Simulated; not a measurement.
# How long does r²SCAN take for TaPb2?

The system is a crystal of composition TaPb2. A relaxation of cell and atoms at the r²SCAN level (9 atoms, 6×6×6 k mesh) finished in 7.3 min, on 2 threads of an AMD EPYC (Zen 3).

Starting cell: 9 atoms, space group P6_422, edges of 5.605, 5.605 and 7.605 Å, angles of 90°, 90° and 120°, 22.99 Å³ per atom. Relaxation of cell and atoms, run with an electronic-structure code. Settings: plane waves to 500 eV with PAW; a 6×6×6 k mesh; no spin polarisation. r²SCAN took 7.3 min on 2 threads of an AMD EPYC (Zen 3). Result: relaxed volume 23.02 Å³/atom, no gap.

Starting cell: 9 atoms, space group P6_422, edges of 5.557, 5.557 and 7.579 Å, angles of 90°, 90° and 120°, 22.52 Å³ per atom. Relaxation of cell and atoms, computed with an electronic-structure code. Settings: plane waves to 420 eV with PAW; a 6×6×6 k mesh; no spin polarisation. PBEsol took 1.8 min on 2 threads of an Arm Neoverse V1. Result: relaxed volume 22.53 Å³/atom, no gap.

The r²SCAN run was launched with `dft run input.yaml --threads 2 --pin off --max-ram 5120MiB --backend cpu --events-out ev --progress --plain --runs-dir out`.

Times are wall-clock times, each measured once on a host shared with other jobs, which makes it rough. The program was a development build of December 2026, and later builds may differ in speed. Results belong to these settings; their convergence is not shown here.
